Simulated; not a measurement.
# Au3Ge at 3 levels of theory: results, times and hardware

The system is a crystal of composition Au3Ge. A run at the r²SCAN level (4 atoms, 12×12×12 k mesh) needed 1.8 min, on 1 thread of an Arm Neoverse V2.

Cell: 4 atoms, space group Fm-3m, edges of 4.699 Å, angles of 60°, 18.34 Å³ per atom. Single points with forces, stress, bands on a path, DOS, Bader charges, populations and fields on a grid, computed with an electronic-structure code. Settings: a 12×12×12 k mesh; no spin polarisation. Each one ran with 1 thread of an Arm Neoverse V2.

| Method | Basis | Gap (eV) | Pressure (GPa) | Wall time |
| --- | --- | --- | --- | --- |
| PBE | PAW, 420 eV | none | 0.0 | 65 s |
| PBEsol | PAW, 420 eV | none | −6.7 | 66 s |
| r²SCAN | PAW, 500 eV | none | −3.1 | 1.8 min |

No ratio to PBE is drawn for r²SCAN, since the runs differ in settings.

The r²SCAN run was launched with `dft run input.yaml --threads 1 --pin off --max-ram 2560MiB --backend cpu --events-out ev --progress --plain --runs-dir out`.

Times are wall-clock times, each measured once on a shared host, where other jobs can slow it. The program was a development build of December 2026, and later builds may differ in speed. The results hold for the settings shown, and need not be converged.
